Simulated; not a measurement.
# What PBE and ωB97X-V cost for C2H5BF

C2H5BF (SMILES CC[B]F) has 9 atoms, and is taken here as neutral and with spin multiplicity 2. A geometry optimisation at the ωB97X-V/def2-SVP level (81 basis functions) needed 63 s, on 1 thread of an Intel Xeon Platinum 8259CL (Cascade Lake).

Neighbour distances at the start: B–F 1.32 Å, C–C 1.53 Å, B–C 1.57 Å, C–H 1.11 to 1.12 Å. Geometry optimisations, computed with an electronic-structure code. Settings: def2-SVP (81 functions); unrestricted.
- PBE-D4: 16 s on 1 thread of an Intel Xeon Platinum 8259CL (Cascade Lake); energy −203.49604 hartree, dipole 1.36 D
- HF: 8.7 s on 1 thread of an Arm Neoverse V2; energy −202.61551 hartree, dipole 1.32 D
- ωB97X-V: 63 s on 1 thread of an Intel Xeon Platinum 8259CL (Cascade Lake); energy −203.67905 hartree, dipole 1.33 D

No ratio to PBE-D4 is drawn for ωB97X-V, because of possibly different numbers of steps.

The ωB97X-V run was launched with `dft run input.yaml --threads 1 --pin off --max-ram 2560MiB --backend cpu --events-out ev --progress --plain --runs-dir out`.

Each time is the wall time of a single run on a shared host, where other jobs can slow it. The times of the program are those of a development build of December 2026. Unless noted, its times include a search for a lower state from other starts. Results belong to these settings; their convergence is not shown here.
